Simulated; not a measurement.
# What PBE and PBE0 cost for SnH4O4

SnH4O4 has 9 atoms, and is taken here with a charge of −1 and with spin multiplicity 2. A run at the PBE0-D4/def2-TZVPD level (252 basis functions) finished in 9.0 s, on 4 threads of an Arm Neoverse V2, building on an earlier run. Every run below took under a minute.

Neighbour distances: Sn–O 1.97 Å, O–H 0.97 Å. Single points, run with an electronic-structure code. Settings: def2-TZVPD (252 functions); unrestricted; no search from other starts; core potential; started from an earlier run. Each one ran with 4 threads of an Arm Neoverse V2.
- PBE-D4: 4.4 s; energy −517.54428 hartree
- r²SCAN-D4: 11 s; energy −517.78164 hartree
- PBE0-D4: 9.0 s; energy −517.53099 hartree

No ratio to PBE-D4 is drawn for r²SCAN-D4 or PBE0-D4, because of a start from an earlier run. The highest filled level lies above zero in at least one run, where the extra charge is then held only by the finite basis.

The PBE0-D4 run was launched with `dft run in.yaml --threads 4 --pin off --events-out ev --progress --plain --max-ram 3916MiB`.

Each time is the wall time of a single run on a shared host, where other jobs can slow it. The times of the program are those of a development build of December 2026. Results belong to these settings; their convergence is not shown here.
